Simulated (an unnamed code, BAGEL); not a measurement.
# CH5GeS at 4 levels of theory: results, times and hardware

CH5GeS (SMILES C[S][GeH2-]) has 8 atoms, and is taken here with a charge of −1 and with spin multiplicity 1. A run at the CCSD(T)/def2-SVPD level (125 basis functions) took 15 s in the unnamed code, on 2 threads of an Arm Neoverse V1. Every run below took under a minute.

Neighbour distances: Ge–S 2.37 Å, C–S 1.83 Å, Ge–H 1.61 Å, C–H 1.10 Å. Single points, computed with the unnamed code. Hardware for each run: 2 threads of an Arm Neoverse V1.

| Method | Basis | Energy (hartree) | Correlation energy (hartree) | Wall time | Notes |
| --- | --- | --- | --- | --- | --- |
| MP2 | def2-TZVPPD (227 functions) | −2514.35557 | −0.63287 | 5.1 s | 15 frozen orbitals |
| CCSD(T) | def2-SVPD (125 functions) | −2513.88602 | −0.60370 | 15 s | 15 frozen orbitals |

No cost ratio is given, since the runs differ in settings.

Another geometry was used too. Neighbour distances: Ge–S 2.37 Å, C–S 1.81 Å, Ge–H 1.66 to 1.71 Å, C–H 1.09 Å. Single points, run with BAGEL 1.2.2. Settings: 6-31G* (74 functions); density fitting with qzvpp-jkfit. Each one ran with 1 thread of an Arm Neoverse V1.

| Method | Energy (hartree) | HOMO–LUMO gap (eV) | Wall time |
| --- | --- | --- | --- |
| HF | −2513.36930 | 10.31 | 2.1 s |
| B3LYP | −2516.10360 | 4.96 | 9.0 s |

No ratio is drawn from the two times, because of a very short run.

The CCSD(T)/def2-SVPD run was launched with `dft run input.yaml --threads 2 --pin off --max-ram 4350MiB --events-out events.jsonl --progress --plain --runs-dir runs`.

Each time is the wall time of a single run on a host shared with other jobs, which makes it rough. The times of the unnamed code are those of a development build of December 2026. Unless noted, its times include a search for a lower state from other starts. The results hold for the settings shown, and need not be converged.
